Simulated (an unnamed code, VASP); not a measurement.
# What r²SCAN cost for Tl3GaF6

The system is a crystal of composition Tl3GaF6. A relaxation of cell and atoms at the r²SCAN+rVV10 level (10 atoms, 4×4×4 k mesh) took 2.7 min in the unnamed code, on 4 threads of an Arm Neoverse V2.

Starting cell: 10 atoms, space group C2, edges of 6.377, 6.377 and 6.419 Å, angles of 98.4°, 98.4° and 115.3°, 22.70 Å³ per atom. Relaxation of cell and atoms, run with the unnamed code. Settings: plane waves to 500 eV with PAW; a 4×4×4 k mesh; no spin polarisation. r²SCAN+rVV10 took 2.7 min on 4 threads of an Arm Neoverse V2. Result: relaxed volume 21.25 Å³/atom, gap 3.98 eV.

The cell is the same as at the start above. Single point with forces and stress, computed with VASP 6.6.1. Settings: plane waves to 600 eV with PAW (F, Ga_d, Tl_d); a 4×4×4 k mesh; no spin polarisation. PBEsol result: gap 3.78 eV, pressure 0.0 GPa, largest force 0.076 eV/Å.

The r²SCAN+rVV10 run was launched with `dft run input.yaml --threads 4 --pin off --max-ram 4608MiB --backend cpu --events-out ev --progress --plain --runs-dir out`.

Times are wall-clock times, each measured once on a shared host, where other jobs can slow it. The unnamed code was a development build of December 2026, and later builds may differ in speed. Gaps are read on the k mesh, which can miss the band edges. The results hold for the settings shown, and need not be converged.
